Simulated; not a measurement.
Si16C15S at 3 levels of theory: results, times and hardware

The system is a supercell of composition Si16C15S with a charge of +1 per cell. A run at the HSE06 level (32 atoms, 1×1×1 shifted k mesh) finished in 25 s, on one NVIDIA H100 GPU and 2 threads of an AMD EPYC 7R13 (Zen 3), building on an earlier run. Every run below took under a minute.

Cell: 32 atoms, edges of 7.586 Å, angles of 109.5°, 10.50 Å³ per atom. Single points with forces, computed with an electronic-structure code. Settings: a 1×1×1 shifted k mesh; spin-polarised; total moment held. Each run used one NVIDIA H100 GPU and 2 threads of an AMD EPYC 7R13 (Zen 3).

Method  Basis                         Gap (eV)  Largest force (eV/Å)  Net moment (μB)  Wall time  Notes
PBE     PAW (an earlier set), 550 eV  0.83      0.026                 1.00             12 s
r²SCAN  PAW (an earlier set), 500 eV  1.32      0.135                 1.00             14 s
HSE06   PAW (an earlier set), 420 eV  –         0.139                 –                25 s       started from an earlier run; also populations, field gradients and analysis of states

No ratio to PBE is drawn for r²SCAN or HSE06, since the runs differ in settings. At one k point in this cell, the results of HSE06 may be off.

Times are wall-clock times, each measured once on a shared host, where other jobs can slow it. Other jobs may have used the GPU too. The program was a development build of December 2026, and later builds may differ in speed. With spin, its times can include a search for a lower state. Gaps lie between the cell's highest filled and lowest empty level on the k mesh. The 1×1×1 mesh is coarse, and a denser one would cost more. The results hold for the settings shown, and need not be converged.
